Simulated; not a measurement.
Mg6ZrN at 2 levels of theory: results, times and hardware

The system is a crystal of composition Mg6ZrN. A run at the r²SCAN level (16 atoms, 10×10×1 k mesh) needed 50 s, on 1 thread of an Intel Xeon Platinum 8375C (Ice Lake). Every run below took under a minute.

Cell: 16 atoms, space group P4/nmm, edges of 3.234, 3.234 and 30.979 Å, angles of 90°, 20.25 Å³ per atom. Single points with forces and stress, computed with an electronic-structure code. Settings: no spin polarisation. Each run used 1 thread of an Intel Xeon Platinum 8375C (Ice Lake).

Method  Basis        k mesh   Gap (eV)  Pressure (GPa)  Largest force (eV/Å)  Wall time
PBE     PAW, 420 eV  6×6×1    none      −0.1            0.060                 12 s
r²SCAN  PAW, 500 eV  10×10×1  none      −0.8            0.115                 50 s

No cost ratio is given, since the runs differ in settings.

The r²SCAN run was launched with:
    dft run input.yaml --threads 1 --pin off --max-ram 2560MiB --backend cpu --events-out ev --progress --plain --runs-dir out

Times are wall-clock times, each measured once on a host shared with other jobs, which makes it rough. The program was a development build of December 2026, and later builds may differ in speed. Results belong to these settings; their convergence is not shown here.
